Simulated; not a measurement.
# In31SnP32: results and run times by method

The system is a supercell of composition In31SnP32 with a charge of −1 per cell. A run at the HSE06 level (64 atoms, 1×1×1 shifted k mesh) needed 47 s, on one NVIDIA GB300 GPU and 8 threads of an Arm Neoverse V2. Every run below took under a minute.

Cell: 64 atoms, edges of 11.756 Å, angles of 90°, 25.39 Å³ per atom. Single point with forces, populations and analysis of states, run with an electronic-structure code. Settings: plane waves to 420 eV with PAW; a 1×1×1 shifted k mesh; no spin polarisation; symmetry off. HSE06 took 47 s on one NVIDIA GB300 GPU and 8 threads of an Arm Neoverse V2. Result: largest force 0.281 eV/Å.

At one k point in this cell, the results of HSE06 may be off.

Starting cell: 64 atoms, edges of 11.756 Å, angles of 90°, 25.39 Å³ per atom. Its atoms' positions may differ from those above. Relaxation of the atoms, run with an electronic-structure code. Further output: populations. Settings: plane waves to 420 eV with PAW; a 1×1×1 shifted k mesh; no spin polarisation; symmetry off. PBEsol took 14 s on one NVIDIA GB300 GPU and 8 threads of an Arm Neoverse V2. Result: gap 0.31 eV.

The HSE06 run was launched with `dft run in.yaml --threads 8 --pin off --max-ram 118750MiB --runs-dir r --events-out ev --progress --plain --backend cuda --devices 0,`.

Times are wall-clock times, each measured once on a host shared with other jobs, which makes it rough. Other jobs may have used the GPU too. The times of the program are those of a development build of December 2026. Gaps lie between the cell's highest filled and lowest empty level on the k mesh. Results belong to these settings; their convergence is not shown here.
